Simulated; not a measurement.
# What PBE and CCSD(T) cost for C4H2

C4H2 has 6 atoms, and is taken here with a charge of +1 and with spin multiplicity 2. A run at the CCSD(T)/def2-TZVPP level (152 basis functions) took 31 s, on 4 threads of an Arm Neoverse V2, building on an earlier run. Every run below took under a minute.

Neighbour distances: C–C 1.42 Å, C–H 1.09 Å. Single points, run with an electronic-structure code. Settings: unrestricted; no search from other starts; started from an earlier run. Each run used 4 threads of an Arm Neoverse V2.

| Method | Basis | Energy (hartree) | Correlation energy (hartree) | Wall time | Notes |
| --- | --- | --- | --- | --- | --- |
| PBE-D4 | def2-TZVP (136 functions) | −152.91121 | – | 1.2 s | also forces |
| r²SCAN-D4 | def2-TZVP (136 functions) | −153.01398 | – | 2.2 s |  |
| LC-ωPBE | def2-TZVP (136 functions) | −152.96135 | – | 2.4 s |  |
| PBE0-D4 | def2-TZVP (136 functions) | −152.91385 | – | 1.2 s |  |
| ωB97M-V | def2-TZVP (136 functions) | −153.04058 | – | 3.6 s |  |
| CCSD(T) | def2-TZVPP (152 functions) | −152.75792 | −0.59478 | 31 s | 4 frozen orbitals |

No ratio to PBE-D4/def2-TZVP is drawn for the higher levels, since the runs differ in settings. ⟨S²⟩ of the unrestricted determinant reaches 1.23, against 0.75 for a pure spin state. The T1 diagnostic reaches 0.070, so coupled cluster is less dependable here than usual.

The CCSD(T)/def2-TZVPP run was launched with `dft run in.yaml --threads 4 --pin off --events-out ev --progress --plain --max-ram 3916MiB`.

Times are wall-clock times, each measured once on a shared host, where other jobs can slow it. The program was a development build of December 2026, and later builds may differ in speed. Results belong to these settings; their convergence is not shown here.
